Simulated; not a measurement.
# B64AsN63: results and run times by method

The system is a supercell of composition B64AsN63. A run at the HSE06 level (128 atoms, 1×1×1 shifted k mesh) needed 20 s, on one NVIDIA H100 GPU and 4 threads of an AMD EPYC 7R13 (Zen 3), building on an earlier run. Every run below took under a minute.

Cell: 128 atoms, edges of 9.953, 9.953 and 12.991 Å, angles of 90°, 90° and 120°, 8.71 Å³ per atom. Single points with forces, computed with an electronic-structure code. Settings: no spin polarisation. Hardware for each run: one NVIDIA H100 GPU and 4 threads of an AMD EPYC 7R13 (Zen 3).

| Method | Basis | k mesh | Gap (eV) | Largest force (eV/Å) | Wall time | Notes |
| --- | --- | --- | --- | --- | --- | --- |
| PBE | PAW (an earlier set), 420 eV | 2×2×2 shifted | 3.53 | 0.117 | 9.2 s | started from an earlier run; also populations and analysis of states |
| r²SCAN | PAW (an earlier set), 500 eV | 1×1×1 shifted | 4.08 | 0.398 | 4.8 s |  |
| HSE06 | PAW (an earlier set), 420 eV | 1×1×1 shifted | 4.71 | 0.407 | 20 s | started from an earlier run; also populations and analysis of states |

No ratio to PBE is drawn for r²SCAN or HSE06, since the runs differ in settings.

Each time is the wall time of a single run on a host shared with other jobs, which makes it rough. Other jobs may have used the GPU too. The times of the program are those of a development build of December 2026. Gaps lie between the cell's highest filled and lowest empty level on the k mesh. The 1×1×1 mesh is coarse, and a denser one would cost more. Results belong to these settings; their convergence is not shown here.
